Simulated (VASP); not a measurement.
# VF2: results and run times by method

The system is a crystal of composition VF2. A run at the r²SCAN level (6 atoms, 4×6×5 k mesh) took 48 min in VASP, with 1 MPI rank on an Intel Xeon.

Starting cell: 3 atoms, space group Fm-3m, edges of 3.621 Å, angles of 60°, 11.19 Å³ per atom. Relaxation of cell and atoms, computed with VASP 6.6.1. Further output: populations. Settings: plane waves to 600 eV with PAW (F, V_sv); a 6×6×6 k mesh; spin-polarised. PBE took 49 s with 1 MPI rank on an Intel Xeon. Result: relaxed volume 11.57 Å³/atom, no gap, net moment 3.00 μB.

Another cell: 6 atoms, space group Fm-3m, edges of 6.252, 3.609 and 3.609 Å, angles of 90°, 90° and 54.7°, 11.08 Å³ per atom. Single point with populations and fields on a grid, computed with VASP 6.6.1. Settings: plane waves to 660 eV with PAW (F, V_sv); a 4×6×5 k mesh; spin-polarised; symmetry off. r²SCAN took 48 min with 1 MPI rank on an Intel Xeon. Result: no gap, pressure 1.0 GPa, net moment 6.00 μB.

The time of r²SCAN includes a first step with PBE, which took 4.5 min.

Each step of the r²SCAN run was launched with `mpirun -np 1 vasp_std > vasp.out`.

Times are wall-clock times, each measured once on a host shared with other jobs, which makes it rough. Results belong to these settings; their convergence is not shown here.
